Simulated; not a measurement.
# The cost of calculations on Sn3As

The system is a crystal of composition Sn3As. A run at the r²SCAN level (4 atoms, 12×12×12 k mesh) finished in 2.7 min, on 1 thread of an Intel Xeon at 2.5 GHz (Skylake/Cascade Lake).

Cell: 4 atoms, space group R-3m, edges of 7.842 Å, angles of 30.3°, 27.13 Å³ per atom. Single points with forces and stress, run with an electronic-structure code. Settings: a 12×12×12 k mesh; no spin polarisation. Each one ran with 1 thread of an Intel Xeon at 2.5 GHz (Skylake/Cascade Lake).

| Method | Basis | Gap (eV) | Pressure (GPa) | Largest force (eV/Å) | Wall time | Notes |
| --- | --- | --- | --- | --- | --- | --- |
| PBE | PAW, 420 eV | none | 0.0 | 0.001 | 4.1 min | also bands on a path, DOS, Bader charges, populations and fields on a grid |
| r²SCAN | PAW, 500 eV | none | −1.6 | 0.041 | 2.7 min |  |

No ratio is drawn from the two times, since the runs differ in settings.

The r²SCAN run was launched with `dft run input.yaml --threads 1 --pin off --max-ram 2560MiB --backend cpu --events-out ev --progress --plain --runs-dir out`.

Each time is the wall time of a single run on a host shared with other jobs, which makes it rough. The times of the program are those of a development build of December 2026. The results hold for the settings shown, and need not be converged.
